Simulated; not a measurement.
# What HF and r²SCAN cost for CH5InO3

CH5InO3 has 10 atoms, and is taken here as neutral and with spin multiplicity 1. A run at the r²SCAN-D4/def2-SVP level (107 basis functions) took 1.9 s, on 2 threads of an Arm Neoverse V2.

Neighbour distances include: In–O 1.94 to 2.53 Å, In–C 2.68 Å, C–O 1.36 to 1.43 Å, In–H 1.67 Å. Single points, computed with an electronic-structure code. Each run used 2 threads of an Arm Neoverse V2.
- r²SCAN-D4 (def2-SVP, 107 functions; no search from other starts; core potential): 1.9 s; energy −456.65090 hartree, HOMO–LUMO gap 4.91 eV
- HF (STO-3G, 52 functions): 0.38 s; energy −5944.74657 hartree

No ratio is drawn from the two times, since the runs differ in settings.

The r²SCAN-D4/def2-SVP run was launched with `dft run input.yaml --threads 2 --pin off --max-ram 5220MiB --events-out events.jsonl --progress --plain --runs-dir runs`.

Each time is the wall time of a single run on a shared host, where other jobs can slow it. The program was a development build of December 2026, and later builds may differ in speed. Unless noted, its times include a search for a lower state from other starts. The results hold for the settings shown, and need not be converged.
